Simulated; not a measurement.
# What PBEsol and HSE06 cost for NaAl47O72

The system is a supercell of composition NaAl47O72. A run at the HSE06 level (120 atoms, 1×1×1 shifted k mesh) took 27 s, on one NVIDIA GB200 GPU and 8 threads of an Arm Neoverse V2.

Cell: 120 atoms, edges of 9.548, 9.548 and 13.014 Å, angles of 90°, 90° and 120°, 8.56 Å³ per atom. Single point with forces, populations and analysis of states, computed with an electronic-structure code. Settings: plane waves to 420 eV with PAW; a 1×1×1 shifted k mesh; no spin polarisation; symmetry off. HSE06 took 27 s on one NVIDIA GB200 GPU and 8 threads of an Arm Neoverse V2. Result: gap 0.34 eV, largest force 0.231 eV/Å.

At one k point in this cell, the results of HSE06 may be off.

Starting cell: 120 atoms, edges of 9.548, 9.548 and 13.014 Å, angles of 90°, 90° and 120°, 8.56 Å³ per atom. Its atoms' positions may differ from those above. Relaxation of the atoms, run with an electronic-structure code. Further output: populations. Settings: plane waves to 420 eV with PAW; a 1×1×1 shifted k mesh; no spin polarisation; symmetry off. PBEsol took 10 s on one NVIDIA GB200 GPU and 8 threads of an Arm Neoverse V2. Result: gap 0.05 eV.

The HSE06 run was launched with `dft run in.yaml --threads 8 --pin off --max-ram 118750MiB --runs-dir r --events-out ev --progress --plain --backend cuda --devices 0, --max-vram 170GiB`.

Each time is the wall time of a single run on a shared host, where other jobs can slow it. Other jobs may have used the GPU too. The program was a development build of December 2026, and later builds may differ in speed. Gaps lie between the cell's highest filled and lowest empty level on the k mesh. The 1×1×1 mesh is coarse, and a denser one would cost more. Results belong to these settings; their convergence is not shown here.
